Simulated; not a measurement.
# LiAg6: results and run times by method

LiAg6 has 7 atoms, and is taken here with a charge of +1 and with spin multiplicity 1. A run at the RPA@PBE/def2-TZVP level (254 basis functions) finished in 28 s, on 4 threads of an Arm Neoverse V1, building on an earlier run. Every run below took under a minute.

Neighbour distances: Ag–Ag 2.66 to 2.83 Å, Li–Ag 2.66 to 3.35 Å. Single points, run with an electronic-structure code. Settings: def2-TZVP (254 functions); no search from other starts; core potential; started from an earlier run. Each run used 4 threads of an Arm Neoverse V1.

| Method | Energy (hartree) | Correlation energy (hartree) | HOMO–LUMO gap (eV) | Wall time | Notes |
| --- | --- | --- | --- | --- | --- |
| BLYP-D4 | −889.31889 | – | 2.35 | 9.0 s |  |
| PBE-D4 | −889.56319 | – | 2.40 | 8.0 s | also forces |
| r²SCAN-D4 | −889.79042 | – | 2.60 | 16 s |  |
| BHLYP-D4 | −888.89163 | – | 4.62 | 17 s |  |
| PBE0-D4 | −889.43454 | – | 3.59 | 14 s |  |
| r²SCAN0-D4 | −889.53128 | – | 3.74 | 23 s |  |
| MP2 | −887.10232 | −3.01190 | – | 14 s | no frozen orbitals |
| RPA@PBE | −887.83398 | −3.88181 | – | 28 s | no frozen orbitals |

No ratio to PBE-D4 is drawn for the higher levels, since the runs differ in settings.

The RPA@PBE run was launched with `dft run in.yaml --threads 4 --pin off --events-out ev --progress --plain --max-ram 4787MiB`.

Each time is the wall time of a single run on a host shared with other jobs, which makes it rough. The program was a development build of December 2026, and later builds may differ in speed. Results belong to these settings; their convergence is not shown here.
